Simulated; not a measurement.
CBF2NO at 2 levels of theory: results, times and hardware

CBF2NO (SMILES O=C=NB(F)F) has 6 atoms, and is taken here as neutral and with spin multiplicity 3, which need not be its ground state. A run at the B3LYP/6-31G* level (90 basis functions) finished in 21 s, on 1 thread of an Arm Neoverse V2. Every run below took under a minute.

Neighbour distances: C–O 1.16 Å, B–F 1.31 to 1.32 Å, C–N 1.20 Å, B–N 1.41 Å. Single points, run with an electronic-structure code. Settings: unrestricted. Hardware for each run: 1 thread of an Arm Neoverse V2.

Method  Basis                  Energy (hartree)  Wall time
HF      3-21G (54 functions)   −388.56526        4.5 s
B3LYP   6-31G* (90 functions)  −392.54385        21 s

No cost ratio is given, since the runs differ in settings.

The B3LYP/6-31G* run was launched with:
    dft run molecule.yaml --threads 1 --pin off --max-ram 2610MiB --events-out events.jsonl --progress --plain --runs-dir runs

Each time is the wall time of a single run on a host shared with other jobs, which makes it rough. The program was a development build of December 2026, and later builds may differ in speed. Unless noted, its times include a search for a lower state from other starts. Results belong to these settings; their convergence is not shown here.
